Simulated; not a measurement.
# How long does CCSD(T) take for LiSe?

LiSe has 2 atoms, and is taken here with a charge of −1 and with spin multiplicity 1. A run at the CCSD(T)/aug-cc-pVTZ level (105 basis functions) needed 3.1 min, on 1 thread of an Intel Xeon at 2.8 GHz. Every run below took under five minutes.

Neighbour distances: Li–Se 2.18 Å. Single points, computed with an electronic-structure code. Settings: unrestricted. Each one ran with 1 thread of an Intel Xeon at 2.8 GHz.

| Method | Basis | Energy (hartree) | Correlation energy (hartree) | Wall time | Notes |
| --- | --- | --- | --- | --- | --- |
| PBE | aug-cc-pVTZ (105 functions) | −2408.79421 | – | 25 s |  |
| r²SCAN | aug-cc-pVTZ (105 functions) | −2409.16040 | – | 56 s | also forces |
| HF | aug-cc-pVTZ (105 functions) | −2407.38968 | – | 30 s |  |
| B3LYP | aug-cc-pVTZ (105 functions) | −2409.22483 | – | 33 s |  |
| CAM-B3LYP | aug-cc-pVTZ (105 functions) | −2409.28905 | – | 11 s |  |
| ωB97X-V | aug-cc-pVTZ (105 functions) | −2408.94310 | – | 20 s |  |
| B2PLYP | aug-cc-pVTZ (105 functions) | −2408.75036 | – | 15 s | 15 frozen orbitals |
| RPA@PBE | aug-cc-pVTZ (105 functions) | −2407.66806 | −0.30936 | 39 s | 15 frozen orbitals |
| CCSD(T) | aug-cc-pVTZ (105 functions) | −2407.58235 | −0.20356 | 3.1 min | 15 frozen orbitals; also forces |
| CCSDT(Q) | def2-SVP (41 functions) | −2407.15220 | −0.14755 | 24 s | 15 frozen orbitals |

No ratio to PBE/aug-cc-pVTZ is drawn for the higher levels, because of different settings or searches for a lower state. Some correlated runs don't start from the lowest Hartree–Fock determinant. The highest filled level lies above zero in at least one run, where the extra charge is then held only by the finite basis. ⟨S²⟩ of the unrestricted determinant reaches 1.01, against 0.00 for a pure spin state. The T1 diagnostic reaches 0.056, so coupled cluster is less dependable here than usual.

The CCSD(T)/aug-cc-pVTZ run was launched with `dft run in.yaml --threads 1 --pin off --events-out ev --progress --plain --max-ram 2393MiB`.

Times are wall-clock times, each measured once on a shared host, where other jobs can slow it. The program was a development build of December 2026, and later builds may differ in speed. Unless noted, its times include a search for a lower state from other starts. The results hold for the settings shown, and need not be converged.
